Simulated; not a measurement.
# The cost of calculations on SiPH4OF

SiPH4OF (SMILES F[SiH2]OP) has 8 atoms, and is taken here as neutral and with spin multiplicity 1. A run at the CCSD(T)/def2-TZVPP level (202 basis functions) finished in 79 s, on 2 threads of an Arm Neoverse V1. Every run below took under five minutes.

Neighbour distances include: Si–F 1.59 Å, P–O 1.65 Å, Si–O 1.63 Å, P–H 1.42 Å. Single points, computed with an electronic-structure code. Each run used 2 threads of an Arm Neoverse V1.

| Method | Basis | Energy (hartree) | Correlation energy (hartree) | HOMO–LUMO gap (eV) | Dipole (D) | Wall time | Notes |
| --- | --- | --- | --- | --- | --- | --- | --- |
| SVWN5 | def2-TZVPP (202 functions) | −804.92171 | – | – | – | 1.4 s |  |
| revPBE-D4 | def2-TZVPP (202 functions) | −808.34936 | – | 4.83 | – | 2.5 s |  |
| B97M-V | def2-TZVPP (202 functions) | −808.30584 | – | 5.38 | – | 11 s |  |
| r²SCAN-D4 | def2-TZVPP (202 functions) | −808.39734 | – | 5.32 | 1.19 | 5.5 s | also forces |
| HSE06-D4 | def2-TZVPP (202 functions) | −808.07831 | – | 6.17 | – | 3.7 s |  |
| PBE0-D4 | def2-TZVPP (202 functions) | −808.09973 | – | 6.95 | – | 3.0 s |  |
| r²SCAN0-D4 | def2-TZVPP (202 functions) | −808.36560 | – | 7.29 | – | 6.0 s |  |
| B2PLYP | def2-TZVPP (202 functions) | −808.18600 | – | – | – | 6.5 s | 12 frozen orbitals |
| MP2 | def2-QZVPP (374 functions) | −807.38175 | −0.82288 | – | – | 19 s | 12 frozen orbitals |
| RPA@PBE | def2-TZVPP (202 functions) | −807.70899 | −1.23972 | – | – | 5.5 s | 12 frozen orbitals |
| CCSD(T) | def2-TZVPP (202 functions) | −807.34878 | −0.81890 | – | – | 79 s | 12 frozen orbitals |

At the same numerical settings on the same kind of machine, B2PLYP/def2-TZVPP took about 4.7 times as long as SVWN5/def2-TZVPP, RPA@PBE/def2-TZVPP about 3.9 times and CCSD(T)/def2-TZVPP about 56 times. No ratio to SVWN5/def2-TZVPP is drawn for r²SCAN-D4/def2-TZVPP or MP2/def2-QZVPP, since the runs differ in settings.

The CCSD(T)/def2-TZVPP run was launched with `dft run in.yaml --threads 2 --pin off --events-out ev --progress --plain --max-ram 4352MiB`.

Each time is the wall time of a single run on a shared host, where other jobs can slow it. The program was a development build of December 2026, and later builds may differ in speed. Unless noted, its times include a search for a lower state from other starts. Results belong to these settings; their convergence is not shown here.
